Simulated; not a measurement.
# Timings for Ag2Br2: PBE, r²SCAN and more

The system is a sheet of composition Ag2Br2. A run at the r²SCAN level (4 atoms, 8×8×1 k mesh) needed 2.7 min, on 1 thread of an Arm Neoverse V1.

Cell: 4 atoms, edges of 3.977, 3.977 and 30.591 Å, angles of 90°. Single points with forces, stress, bands on a path, DOS, Bader charges and populations, run with an electronic-structure code. Settings: an 8×8×1 k mesh; no spin polarisation. Hardware for each run: 1 thread of an Arm Neoverse V1.
- PBE (plane waves to 420 eV with PAW; also fields on a grid): 98 s; gap 1.20 eV, largest force 0.002 eV/Å
- PBEsol (plane waves to 420 eV with PAW): 94 s; gap 1.10 eV, largest force 0.289 eV/Å
- r²SCAN (plane waves to 500 eV with PAW; also fields on a grid): 2.7 min; gap 1.74 eV, largest force 0.087 eV/Å

No ratio to PBE is drawn for r²SCAN, since the runs differ in settings.

The r²SCAN run was launched with `dft run input.yaml --threads 1 --pin off --max-ram 3072MiB --backend cpu --events-out ev --progress --plain --runs-dir out`.

Times are wall-clock times, each measured once on a host shared with other jobs, which makes it rough. The times of the program are those of a development build of December 2026. Gaps are read on the k mesh, which can miss the band edges. The results hold for the settings shown, and need not be converged.
